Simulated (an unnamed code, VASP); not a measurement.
# Timings for Sn12O24: HSE06

The system is a slab of composition Sn12O24. A run at the HSE06 level (36 atoms, 4×2×1 k mesh) finished in 22 s in the unnamed code, on one NVIDIA GB200 GPU and 8 threads of an Arm Neoverse V2.

Cell: 36 atoms, edges of 3.212, 6.744 and 32.474 Å, angles of 90°. Single point with forces, populations and analysis of states, run with the unnamed code. Settings: plane waves to 420 eV with PAW; a 4×2×1 k mesh; no spin polarisation. HSE06 took 22 s on one NVIDIA GB200 GPU and 8 threads of an Arm Neoverse V2. Result: gap 2.13 eV, largest force 0.487 eV/Å.

Another structure of this composition: 36 atoms, edges of 3.245, 4.822 and 42.383 Å, angles of 90°. Single point with forces, stress and fields on a grid, run with VASP 6.6.1. Settings: plane waves to 520 eV with PAW (O, Sn_d); a 5×4×1 k mesh; no spin polarisation; PBE. Result: gap 0.86 eV, largest force 0.065 eV/Å.

The HSE06 run was launched with `dft run in.yaml --threads 8 --pin off --max-ram 118750MiB --runs-dir r --events-out ev --progress --plain --backend cuda --devices 0, --max-vram 170GiB`.

Each time is the wall time of a single run on a host shared with other jobs, which makes it rough. Other jobs may have used the GPU too. The unnamed code was a development build of December 2026, and later builds may differ in speed. Gaps lie between the cell's highest filled and lowest empty level on the k mesh. Results belong to these settings; their convergence is not shown here.
